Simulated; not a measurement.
# What PBE and MP2 cost for Ga2As3

Ga2As3 has 5 atoms, and is taken here as neutral and with spin multiplicity 4, which need not be its ground state. A run at the MP2/def2-TZVP level (240 basis functions) took 55 s, on 4 threads of an Intel Xeon at 2.5 GHz, building on an earlier run. Every run below took under a minute.

Neighbour distances: As–As 2.40 to 2.43 Å, Ga–As 2.64 to 2.65 Å, Ga–Ga 2.67 Å. Single points, computed with an electronic-structure code. Settings: def2-TZVP (240 functions); unrestricted; no search from other starts; started from an earlier run. Each one ran with 4 threads of an Intel Xeon at 2.5 GHz.

| Method | Energy (hartree) | Correlation energy (hartree) | Wall time | Notes |
| --- | --- | --- | --- | --- |
| PBE-D4 | −10555.84864 | – | 15 s |  |
| r²SCAN-D4 | −10557.36187 | – | 35 s |  |
| HF | −10549.15326 | – | 58 s |  |
| LC-ωPBE | −10555.93384 | – | 26 s |  |
| PBE0-D4 | −10556.10127 | – | 36 s |  |
| MP2 | −10550.33524 | −1.18198 | 55 s | 45 frozen orbitals |

No ratio to PBE-D4 is drawn for the higher levels, because of a start from an earlier run.

The MP2 run was launched with `dft run in.yaml --threads 4 --pin off --events-out ev --progress --plain --max-ram 4787MiB`.

Each time is the wall time of a single run on a host shared with other jobs, which makes it rough. The times of the program are those of a development build of December 2026. The results hold for the settings shown, and need not be converged.
